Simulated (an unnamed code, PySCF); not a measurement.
# How long does PBE0 take for C4H7FN2Si?

C4H7FN2Si (SMILES FCc1cncn1[SiH3]) has 15 atoms, and is taken here as neutral and with spin multiplicity 1. An NMR calculation at the PBE0/pcSseg-1 level (178 basis functions) needed 42 s in PySCF, on 1 thread of an Intel Xeon Platinum 8259CL (Cascade Lake).

Neighbour distances include: Si–N 1.79 Å, C–F 1.39 Å, C–N 1.31 to 1.39 Å, C–C 1.37 to 1.48 Å. NMR calculations, computed with PySCF 2.14.0 (with in-house routines). Settings: pcSseg-1 (178 functions); density fitting. Each run used 1 thread of an Intel Xeon Platinum 8259CL (Cascade Lake).
- KT3: 48 s; mean C shielding 67.0 ppm, mean H shielding 25.63 ppm, HOMO–LUMO gap 4.83 eV
- PBE0 (also field gradients and fields on a grid): 42 s; mean C shielding 60.3 ppm, mean H shielding 25.48 ppm, HOMO–LUMO gap 6.81 eV

No ratio is drawn from the two times, since the runs differ in settings.

Another geometry was used too. Neighbour distances include: Si–N 1.76 Å, C–F 1.38 Å, C–N 1.30 to 1.38 Å, C–C 1.36 to 1.48 Å. Single point, run with the unnamed code. Settings: def2-SVP (151 functions); no search from other starts; r²SCAN-D4. Result: energy −654.89487 hartree.

The r²SCAN-D4/def2-SVP run was launched with `dft run input.yaml --threads 4 --pin off --max-ram 7830MiB --events-out events.jsonl --progress --plain --runs-dir runs`.

Each time is the wall time of a single run on a shared host, where other jobs can slow it. Results belong to these settings; their convergence is not shown here.
